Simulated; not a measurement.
# The cost of calculations on InCl3

The system is a crystal of composition InCl3. A run at the HSE06 level (8 atoms, 3×3×4 k mesh) needed 2.0 min, on 4 threads of an Arm Neoverse V1.

Cell: 8 atoms, space group P6_3/mmc, edges of 8.971, 8.971 and 3.409 Å, angles of 90°, 90° and 120°, 29.70 Å³ per atom. Single points with forces, stress and bands on a path, run with an electronic-structure code. Settings: no spin polarisation. Each one ran with 4 threads of an Arm Neoverse V1.

| Method | Basis | k mesh | Gap (eV) | Pressure (GPa) | Largest force (eV/Å) | Wall time | Notes |
| --- | --- | --- | --- | --- | --- | --- | --- |
| PBE | PAW, 420 eV | 6×6×8 | 2.91 | 2.0 | 0.193 | 14 s | also fields on a grid |
| r²SCAN | PAW, 500 eV | 6×6×8 | 3.41 | 0.6 | 0.000 | 16 s |  |
| HSE06 | PAW, 420 eV | 3×3×4 | 4.31 | 0.5 | 0.131 | 2.0 min |  |
| PBE0 | PAW, 420 eV | 3×3×4 | 5.07 | 0.5 | 0.143 | 2.0 min | also fields on a grid |

No ratio to PBE is drawn for r²SCAN, HSE06 or PBE0, since the runs differ in settings.

Starting cell: 8 atoms, space group P6_3/mmc, edges of 9.589, 9.589 and 3.411 Å, angles of 90°, 90° and 120°, 33.95 Å³ per atom. Relaxations of cell and atoms, computed with an electronic-structure code. Settings: no spin polarisation.

| Method | Basis | k mesh | Relaxed volume (Å³/atom) | Gap (eV) | Wall time | Hardware | Notes |
| --- | --- | --- | --- | --- | --- | --- | --- |
| PBEsol | PAW, 420 eV | 6×6×6 | 34.54 | 3.08 | 30 s | 4 threads, Arm Neoverse V2 | also fields on a grid |
| r²SCAN | PAW, 500 eV | 3×3×8 | 33.17 | 3.57 | 3.0 min | 1 thread, Arm Neoverse V1 |  |

No cost ratio is given, since the runs differ in hardware and settings.

The HSE06 run was launched with `dft run input.yaml --threads 4 --pin off --max-ram 5529MiB --backend cpu --events-out ev --progress --plain --runs-dir out`.

Each time is the wall time of a single run on a host shared with other jobs, which makes it rough. The program was a development build of December 2026, and later builds may differ in speed. Gaps are read on the k mesh, which can miss the band edges. The results hold for the settings shown, and need not be converged.
